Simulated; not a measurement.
# AlSi2H6F at 2 levels of theory: results, times and hardware

AlSi2H6F has 10 atoms, and is taken here as neutral and with spin multiplicity 1. A run at the r²SCAN-D4/def2-SVP level (98 basis functions) needed 1.6 s, on 2 threads of an Arm Neoverse V2.

Neighbour distances include: Al–Si 2.46 to 2.50 Å, Si–F 1.70 Å, Al–F 2.07 Å, Si–H 1.48 to 1.49 Å. Single points, computed with an electronic-structure code. Hardware for each run: 2 threads of an Arm Neoverse V2.

| Method | Basis | Energy (hartree) | Wall time | Notes |
| --- | --- | --- | --- | --- |
| r²SCAN-D4 | def2-SVP (98 functions) | −924.34225 | 1.6 s | no search from other starts |
| HF | STO-3G (38 functions) | −911.67066 | 0.12 s |  |

No cost ratio is given, since the runs differ in settings.

The r²SCAN-D4/def2-SVP run was launched with `dft run input.yaml --threads 2 --pin off --max-ram 4350MiB --events-out events.jsonl --progress --plain --runs-dir runs`.

Each time is the wall time of a single run on a shared host, where other jobs can slow it. The program was a development build of December 2026, and later builds may differ in speed. Unless noted, its times include a search for a lower state from other starts. The results hold for the settings shown, and need not be converged.
